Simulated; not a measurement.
GeSi2H2F: results and run times by method

GeSi2H2F has 6 atoms, and is taken here as neutral and with spin multiplicity 2. A run at the CCSD(T)/def2-SVP level (92 basis functions) needed 24 s, on 2 threads of an Intel Xeon Platinum 8375C (Ice Lake). Every run below took under a minute.

Neighbour distances include: Ge–Si 2.40 to 2.55 Å, Si–Si 2.28 Å, Si–F 1.63 Å, Ge–H 1.84 Å. Single points, run with an electronic-structure code. Settings: unrestricted. Hardware for each run: 2 threads of an Intel Xeon Platinum 8375C (Ice Lake).

Method   Basis                       Energy (hartree)  Correlation energy (hartree)  Dipole (D)  Wall time  Notes
PBE0     def2-TZVPD (198 functions)  −2756.49237       –                             0.99        21 s       also forces
MP2      def2-TZVPP (191 functions)  −2754.57975       −0.70360                      –           23 s       20 frozen orbitals
CCSD(T)  def2-SVP (92 functions)     −2753.89514       −0.62392                      –           24 s       20 frozen orbitals

No ratio to PBE0/def2-TZVPD is drawn for MP2/def2-TZVPP or CCSD(T)/def2-SVP, since the runs differ in settings.

The CCSD(T)/def2-SVP run was launched with:
    dft run input.yaml --threads 2 --pin off --max-ram 4350MiB --events-out events.jsonl --progress --plain --runs-dir runs

Times are wall-clock times, each measured once on a shared host, where other jobs can slow it. The times of the program are those of a development build of December 2026. Unless noted, its times include a search for a lower state from other starts. Results belong to these settings; their convergence is not shown here.
